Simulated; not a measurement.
# GeSi2H7Br: results and run times by method

GeSi2H7Br (SMILES [SiH3][GeH]([SiH3])[Br]) has 11 atoms, and is taken here as neutral and with spin multiplicity 1. A run at the CCSD(T)/def2-SVP level (135 basis functions) needed 14 s, on 2 threads of an Intel Xeon 6975P-C (Granite Rapids).

Neighbour distances: Ge–Br 2.37 Å, Ge–Si 2.41 Å, Ge–H 1.55 Å, Si–H 1.49 Å. Single points, run with an electronic-structure code. Hardware for each run: 2 threads of an Intel Xeon 6975P-C (Granite Rapids).
- MP2 (def2-TZVPP, 278 functions; 28 frozen orbitals): 7.8 s; energy −5230.58287 hartree, correlation energy −0.78587 hartree
- CCSD(T) (def2-SVP, 135 functions; 28 frozen orbitals): 14 s; energy −5229.74164 hartree, correlation energy −0.73321 hartree

No cost ratio is given, since the runs differ in settings.

Another geometry was used too. Neighbour distances: Ge–Br 2.34 Å, Ge–Si 2.38 Å, Ge–H 1.56 Å, Si–H 1.46 Å. Single point, computed with an electronic-structure code. Settings: def2-SVP (135 functions); no search from other starts. r²SCAN-D4 took 1.6 s on 2 threads of an Intel Xeon 6975P-C (Granite Rapids). Result: energy −5233.56664 hartree, HOMO–LUMO gap 5.13 eV.

The CCSD(T)/def2-SVP run was launched with `dft run input.yaml --threads 2 --pin off --max-ram 5220MiB --events-out events.jsonl --progress --plain --runs-dir runs`.

Each time is the wall time of a single run on a shared host, where other jobs can slow it. The program was a development build of December 2026, and later builds may differ in speed. Unless noted, its times include a search for a lower state from other starts. Results belong to these settings; their convergence is not shown here.
